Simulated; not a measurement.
# The cost of calculations on WPH8Cl

WPH8Cl has 11 atoms, and is taken here as neutral and with spin multiplicity 1. A geometry optimisation at the PBE0-D4/def2-SVP level (108 basis functions) finished in 1.7 min, on 2 threads of an Intel Xeon Platinum 8259CL (Cascade Lake). Every run below took under five minutes.

Neighbour distances at the start: W–Cl 2.35 Å, W–H 1.67 Å, P–H 1.42 to 1.43 Å. No bond of normal length joins WH5Cl and PH3, which come within 2.41 Å. Geometry optimisation, run with an electronic-structure code. Settings: def2-SVP (108 functions); core potential. PBE0-D4 took 1.7 min on 2 threads of an Intel Xeon Platinum 8259CL (Cascade Lake). Result: energy −872.84228 hartree, dipole 0.59 D.

Neighbour distances at the start: W–Cl 2.38 Å, W–H 1.67 to 1.68 Å, P–H 1.42 to 1.43 Å. No bond of normal length joins WH5Cl and PH3, which come within 2.48 Å. Geometry optimisation, computed with an electronic-structure code. Settings: def2-SVP (108 functions); core potential. BHLYP took 32 s on 2 threads of an AMD EPYC 9R45 (Zen 5). Result: energy −872.97691 hartree, dipole 0.60 D.

The PBE0-D4 run was launched with `dft run input.yaml --threads 2 --pin off --max-ram 3072MiB --backend cpu --events-out ev --progress --plain --runs-dir out`.

Times are wall-clock times, each measured once on a shared host, where other jobs can slow it. The times of the program are those of a development build of December 2026. Unless noted, its times include a search for a lower state from other starts. Results belong to these settings; their convergence is not shown here.
